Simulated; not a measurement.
# What HF and r²SCAN cost for CHBeFO

CHBeFO has 5 atoms, and is taken here as neutral and with spin multiplicity 1. A run at the r²SCAN-D4/def2-SVP level (56 basis functions) took 1.0 s, on 1 thread of an Arm Neoverse V2.

Neighbour distances: C–O 1.12 Å, Be–F 1.41 Å, Be–O 1.71 Å, Be–H 1.28 Å. Single points, run with an electronic-structure code. Each one ran with 1 thread of an Arm Neoverse V2.
- r²SCAN-D4 (def2-SVP, 56 functions; no search from other starts): 1.0 s; energy −228.24669 hartree
- HF (STO-3G, 21 functions): 0.12 s; energy −224.35220 hartree

No ratio is drawn from the two times, since the runs differ in settings.

The r²SCAN-D4/def2-SVP run was launched with `dft run input.yaml --threads 1 --pin off --max-ram 2610MiB --events-out events.jsonl --progress --plain --runs-dir runs`.

Times are wall-clock times, each measured once on a shared host, where other jobs can slow it. The times of the program are those of a development build of December 2026. Unless noted, its times include a search for a lower state from other starts. Results belong to these settings; their convergence is not shown here.
